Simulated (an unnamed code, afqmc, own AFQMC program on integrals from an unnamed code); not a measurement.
C2HClFSi at 15 levels of theory: results, times and hardware

C2HClFSi (SMILES C#C[Si](F)Cl) has 6 atoms, and is taken here as neutral and with spin multiplicity 2. A run at the CCSD(T)/def2-TZVPP level (191 basis functions) took 46 s in the unnamed code, on 4 threads of an Intel Xeon 6975P-C (Granite Rapids).

Neighbour distances include: Si–Cl 2.04 Å, Si–F 1.59 Å, Si–C 1.81 Å, C–C 1.21 Å. Single points, computed with the unnamed code. Settings: unrestricted. Hardware for each run: 4 threads of an Intel Xeon 6975P-C (Granite Rapids).

Method        Basis                       Energy (hartree)  Correlation energy (hartree)  Dipole (D)  Wall time  Notes
BLYP-D4       def2-TZVPP (191 functions)  −926.43722        –                             –           1.1 s
revPBE-D4     def2-TZVPP (191 functions)  −926.27123        –                             –           1.1 s
B97M-V        def2-TZVPP (191 functions)  −926.22829        –                             –           3.6 s
r²SCAN-D4     def2-TZVPP (191 functions)  −926.31786        –                             1.99        2.6 s      also forces
CAM-B3LYP-D4  def2-TZVPP (191 functions)  −926.41556        –                             –           2.2 s
HSE06-D4      def2-TZVPP (191 functions)  −925.97314        –                             –           2.1 s
PBE0-D4       def2-TZVPP (191 functions)  −925.99559        –                             –           1.9 s
B2PLYP        def2-TZVPP (191 functions)  −926.09314        –                             –           2.7 s      13 frozen orbitals
MP2           def2-QZVPP (341 functions)  −925.23739        −0.89015                      –           18 s       13 frozen orbitals
RPA@PBE       def2-TZVPP (191 functions)  −925.56102        −1.30544                      –           2.5 s      13 frozen orbitals
CCSD(T)       def2-TZVPP (191 functions)  −925.20216        −0.88479                      –           46 s       13 frozen orbitals

No ratio to BLYP-D4/def2-TZVPP is drawn for the higher levels, because of different settings or searches for a lower state.

Another geometry was used too. Neighbour distances include: Si–Cl 2.06 Å, Si–F 1.62 Å, Si–C 1.82 Å, C–C 1.22 Å. Single points, computed with the unnamed code. Settings: unrestricted. Each run used one NVIDIA H100 GPU and 1 thread of an AMD EPYC 7R13 (Zen 3).

Method   Basis                       Energy (hartree)  Correlation energy (hartree)  Wall time  Notes
PBE      def2-TZVP (173 functions)   −925.92589        –                             1.4 s
r²SCAN   def2-TZVP (173 functions)   −926.31518        –                             2.0 s
PBE0     def2-TZVP (173 functions)   −925.98904        –                             1.5 s
B2PLYP   def2-TZVP (173 functions)   −926.09018        –                             2.4 s      13 frozen orbitals
CCSD(T)  def2-TZVPP (191 functions)  −925.20184        −0.88725                      11 s       13 frozen orbitals

No ratio to PBE/def2-TZVP is drawn for the higher levels, because of different settings or searches for a lower state.

The geometry is the same as just above. Single point, computed with afqmc (an in-house AFQMC program). Settings: def2-SVP (83 functions); unrestricted; 27 correlated electrons; integrals made beforehand. AFQMC/HF (phaseless, with the HF trial state; statistical error 1.55 millihartree) result: energy −924.51812 hartree.

The CCSD(T)/def2-TZVPP (CPU) run was launched with:
    dft run in.yaml --threads 4 --pin off --events-out ev --progress --plain --max-ram 10444MiB

Times are wall-clock times, each measured once on a shared host, where other jobs can slow it. The unnamed code was a development build of December 2026, and later builds may differ in speed. Unless noted, its times include a search for a lower state from other starts. Results belong to these settings; their convergence is not shown here.
